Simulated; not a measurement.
# B2GeSiH8: results and run times by method

B2GeSiH8 (SMILES B[SiH2][GeH2][BH2]) has 12 atoms, and is taken here as neutral and with spin multiplicity 1. A run at the r²SCAN-D4/def2-SVP level (118 basis functions) took 4.5 s, on 2 threads of an AMD EPYC (Zen 3). Every run below took under ten seconds.

Neighbour distances include: Ge–Si 2.39 Å, B–Ge 1.98 Å, B–Si 1.93 Å, Ge–H 1.51 Å. Single points, computed with an electronic-structure code. Each one ran with 2 threads of an AMD EPYC (Zen 3).

| Method | Basis | Energy (hartree) | HOMO–LUMO gap (eV) | Wall time | Notes |
| --- | --- | --- | --- | --- | --- |
| r²SCAN-D4 | def2-SVP (118 functions) | −2420.45195 | 3.59 | 4.5 s | no search from other starts |
| HF | STO-3G (45 functions) | −2390.74118 | – | 0.66 s |  |

No cost ratio is given, since the runs differ in settings.

The r²SCAN-D4/def2-SVP run was launched with `dft run input.yaml --threads 2 --pin off --max-ram 5220MiB --events-out events.jsonl --progress --plain --runs-dir runs`.

Times are wall-clock times, each measured once on a shared host, where other jobs can slow it. The times of the program are those of a development build of December 2026. Unless noted, its times include a search for a lower state from other starts. Results belong to these settings; their convergence is not shown here.
